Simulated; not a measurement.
# GeSi2NH7: results and run times by method

GeSi2NH7 (SMILES [SiH3][SiH2][NH][GeH]) has 11 atoms, and is taken here as neutral and with spin multiplicity 1. A run at the CCSD(T)/def2-SVP level (117 basis functions) needed 12 s, on 2 threads of an Arm Neoverse V2.

Neighbour distances include: Ge–N 1.83 Å, Si–Si 2.35 Å, Si–N 1.76 Å, Ge–H 1.61 Å. Single points, run with an electronic-structure code. Each run used 2 threads of an Arm Neoverse V2.

| Method | Basis | Energy (hartree) | Correlation energy (hartree) | Wall time | Notes |
| --- | --- | --- | --- | --- | --- |
| MP2 | def2-TZVPP (261 functions) | −2712.51304 | −0.70106 | 7.8 s | 20 frozen orbitals |
| CCSD(T) | def2-SVP (117 functions) | −2711.93228 | −0.65994 | 12 s | 20 frozen orbitals |

No cost ratio is given, since the runs differ in settings.

Another geometry was used too. Neighbour distances include: Ge–N 1.83 Å, Si–Si 2.31 Å, Si–N 1.74 Å, Ge–H 1.66 Å. Single point, run with an electronic-structure code. Settings: def2-SVP (117 functions); no search from other starts. r²SCAN-D4 took 2.4 s on 2 threads of an Arm Neoverse V2. Result: energy −2714.36766 hartree, HOMO–LUMO gap 3.27 eV.

The CCSD(T)/def2-SVP run was launched with `dft run input.yaml --threads 2 --pin off --max-ram 5220MiB --events-out events.jsonl --progress --plain --runs-dir runs`.

Times are wall-clock times, each measured once on a shared host, where other jobs can slow it. The times of the program are those of a development build of December 2026. Unless noted, its times include a search for a lower state from other starts. The results hold for the settings shown, and need not be converged.
